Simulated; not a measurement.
What HF and r²SCAN cost for C5H5N2S

C5H5N2S (SMILES C#Cc1csn[n+]1C) has 13 atoms, and is taken here with a charge of +1 and with spin multiplicity 1. A run at the r²SCAN-D4/def2-SVP level (141 basis functions) needed 3.3 s, on 4 threads of an Arm Neoverse N1. Every run below took under ten seconds.

Neighbour distances include: N–S 1.60 Å, C–S 1.70 Å, N–N 1.29 Å, C–N 1.36 to 1.43 Å. Single points, run with an electronic-structure code. Each run used 4 threads of an Arm Neoverse N1.

Method     Basis                     Energy (hartree)  Wall time  Notes
r²SCAN-D4  def2-SVP (141 functions)  −700.32031        3.3 s      no search from other starts
HF         STO-3G (49 functions)     −690.29641        0.37 s

No cost ratio is given, since the runs differ in settings.

The r²SCAN-D4/def2-SVP run was launched with:
    dft run input.yaml --threads 4 --pin off --max-ram 7830MiB --events-out events.jsonl --progress --plain --runs-dir runs

Times are wall-clock times, each measured once on a shared host, where other jobs can slow it. The program was a development build of December 2026, and later builds may differ in speed. Unless noted, its times include a search for a lower state from other starts. The results hold for the settings shown, and need not be converged.
